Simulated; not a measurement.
# What PBE and PBE0 cost for HgSi2H6

HgSi2H6 has 9 atoms, and is taken here as neutral and with spin multiplicity 3, which need not be its ground state. A run at the PBE0-D4/def2-TZVP level (153 basis functions) finished in 18 s, on 4 threads of an Arm Neoverse V1.

Neighbour distances: Hg–Si 2.51 Å, Si–H 1.50 Å. Single points, run with an electronic-structure code. Settings: def2-TZVP (153 functions); unrestricted; no search from other starts; core potential. Each run used 4 threads of an Arm Neoverse V1.

| Method | Energy (hartree) | Wall time | Notes |
| --- | --- | --- | --- |
| PBE-D4 | −735.68665 | 12 s | started from an earlier run |
| r²SCAN-D4 | −735.97164 | 21 s | started from an earlier run |
| PBE0-D4 | −735.70635 | 18 s |  |

No ratio to PBE-D4 is drawn for r²SCAN-D4 or PBE0-D4, because of different settings or a start from an earlier run.

The PBE0-D4 run was launched with `dft run in.yaml --threads 4 --pin off --events-out ev --progress --plain --max-ram 3916MiB`.

Each time is the wall time of a single run on a host shared with other jobs, which makes it rough. The times of the program are those of a development build of December 2026. Results belong to these settings; their convergence is not shown here.
